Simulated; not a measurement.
# CH4SiTe: results and run times by method

CH4SiTe has 7 atoms, and is taken here as neutral and with spin multiplicity 1. A run at the CCSD(T)/def2-TZVPP level (179 basis functions) finished in 19 s, on 2 threads of an Intel Xeon 6975P-C (Granite Rapids).

Neighbour distances include: C–Te 2.02 Å, Si–C 1.79 Å, Te–H 1.69 Å, Si–H 1.53 Å. Single points, computed with an electronic-structure code. Settings: def2-TZVPP (179 functions); core potential. Hardware for each run: 2 threads of an Intel Xeon 6975P-C (Granite Rapids).
- PBE-D4: 1.2 s; energy −597.71170 hartree
- r²SCAN-D4: 2.0 s; energy −597.96560 hartree
- B3LYP-D4: 1.4 s; energy −598.03810 hartree
- PBE0-D4: 1.4 s; energy −597.75563 hartree, HOMO–LUMO gap 4.32 eV
- ωB97M-V: 3.9 s; energy −597.83402 hartree
- CCSD(T) (10 frozen orbitals): 19 s; energy −596.79721 hartree, correlation energy −0.79625 hartree

With matching settings and hardware, r²SCAN-D4 took about 1.7 times as long as PBE-D4, ωB97M-V about 3.3 times and CCSD(T) about 16 times.

The CCSD(T) run was launched with `dft run in.yaml --threads 2 --pin off --events-out ev --progress --plain --max-ram 4352MiB`.

Each time is the wall time of a single run on a host shared with other jobs, which makes it rough. The times of the program are those of a development build of December 2026. Unless noted, its times include a search for a lower state from other starts. Results belong to these settings; their convergence is not shown here.
